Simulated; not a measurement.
BeCdS2 at 6 levels of theory: results, times and hardware

The system is a crystal of composition BeCdS2. A run at the G₀W₀@PBE level (4 atoms, 4×4×2 k mesh) needed 6.3 min, on 2 threads of an Arm Neoverse V1. Every run below took under ten minutes.

Cell: 4 atoms, space group P-4m2, edges of 3.710, 3.710 and 5.615 Å, angles of 90°, 19.32 Å³ per atom. Single points, run with an electronic-structure code. Settings: no spin polarisation.

Method      Basis        k mesh  Gap (eV)  Pressure (GPa)  Largest force (eV/Å)  Wall time  Hardware                                         Notes
PBE         PAW, 420 eV  8×8×4   2.19      1.1             0.123                 4.1 s      2 threads, Intel Xeon Platinum 8375C (Ice Lake)  also forces, stress and bands on a path
r²SCAN      PAW, 500 eV  6×6×4   2.68      0.0             0.002                 6.2 s      2 threads, Intel Xeon Platinum 8375C (Ice Lake)  also forces and stress
HSE06       PAW, 420 eV  4×4×2   3.24      −0.1            0.034                 16 s       4 threads, Arm Neoverse N1                       also forces and stress
HSE06       PAW, 420 eV  4×4×4   3.24      −0.1            0.032                 24 s       4 threads, Arm Neoverse V2                       also forces, stress and bands on a path
G₀W₀@HSE06  PAW, 420 eV  4×4×2   3.73      –               –                     3.5 min    2 threads, Arm Neoverse V1                       290 empty bands; screening to 140 eV; contour deformation
G₀W₀@LDA    PAW, 420 eV  4×4×2   3.13      –               –                     1.7 min    2 threads, Arm Neoverse V1                       290 empty bands; screening to 140 eV; contour deformation
G₀W₀@PBE    PAW, 420 eV  4×4×2   3.26      –               –                     6.3 min    2 threads, Arm Neoverse V1                       534 empty bands; screening to 210 eV; contour deformation

No ratio to PBE is drawn for the higher levels, since the runs differ in hardware or settings. The 3.73 eV of G₀W₀@HSE06 is a quasiparticle gap; its starting point has 3.24 eV.

The G₀W₀@PBE run was launched with:
    dft run input.yaml --threads 2 --pin off --max-ram 3686MiB --backend cpu --events-out ev --progress --plain --runs-dir out

Times are wall-clock times, each measured once on a host shared with other jobs, which makes it rough. The times of the program are those of a development build of December 2026. Gaps are read on the k mesh, which can miss the band edges. The results hold for the settings shown, and need not be converged.
